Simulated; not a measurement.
C5H14N2: results and run times by method

C5H14N2 (SMILES CN(C)CCCN) has 21 atoms, and is taken here as neutral and with spin multiplicity 1. A run at the CCSD(T)/def2-TZVPP level (413 basis functions) took 13 s, on one NVIDIA H100 GPU and 2 threads of an AMD EPYC 7R13 (Zen 3). Every run below took under a minute.

Neighbour distances: C–N 1.44 to 1.46 Å, C–C 1.52 Å, N–H 1.01 Å, C–H 1.09 to 1.11 Å. Single points, run with an electronic-structure code. Each run used one NVIDIA H100 GPU and 2 threads of an AMD EPYC 7R13 (Zen 3).

Method     Basis                       Energy (hartree)  Correlation energy (hartree)  HOMO–LUMO gap (eV)  Dipole (D)  Wall time  Notes
LDA        def2-TZVPP (413 functions)  −305.78173        –                             4.89                –           1.9 s
BLYP-D4    def2-TZVPP (413 functions)  −308.43269        –                             4.84                –           1.8 s
B97M-V     def2-TZVPP (413 functions)  −308.54963        –                             5.55                –           3.0 s
r²SCAN-D4  def2-TZVPP (413 functions)  −308.37710        –                             5.91                0.96        3.1 s      also forces
BHLYP-D4   def2-TZVPP (413 functions)  −308.38401        –                             9.02                –           2.2 s
HSE06-D4   def2-TZVPP (413 functions)  −308.18444        –                             6.33                –           2.4 s
PBE0-D4    def2-TZVPP (413 functions)  −308.20403        –                             7.10                –           2.2 s
PBE-QIDH   def2-TZVPP (413 functions)  −308.15236        –                             –                   –           2.6 s      7 frozen orbitals
MP2        def2-QZVPP (819 functions)  −307.89242        −1.39592                      –                   –           5.0 s      7 frozen orbitals
RPA@PBE    def2-TZVPP (413 functions)  −308.57998        −2.16715                      –                   –           3.7 s      7 frozen orbitals
CCSD(T)    def2-TZVPP (413 functions)  −307.91477        −1.43307                      –                   –           13 s       7 frozen orbitals

No ratio to LDA/def2-TZVPP is drawn for the higher levels, because of different settings or a GPU on a shared host.

The CCSD(T)/def2-TZVPP run was launched with:
    dft run in.yaml --threads 2 --pin off --events-out ev --progress --plain --max-ram 22528MiB --backend cuda --devices 0, --max-vram 18GiB

Times are wall-clock times, each measured once on a shared host, where other jobs can slow it. Other jobs may have used the GPU too. The program was a development build of December 2026, and later builds may differ in speed. Unless noted, its times include a search for a lower state from other starts. Results belong to these settings; their convergence is not shown here.
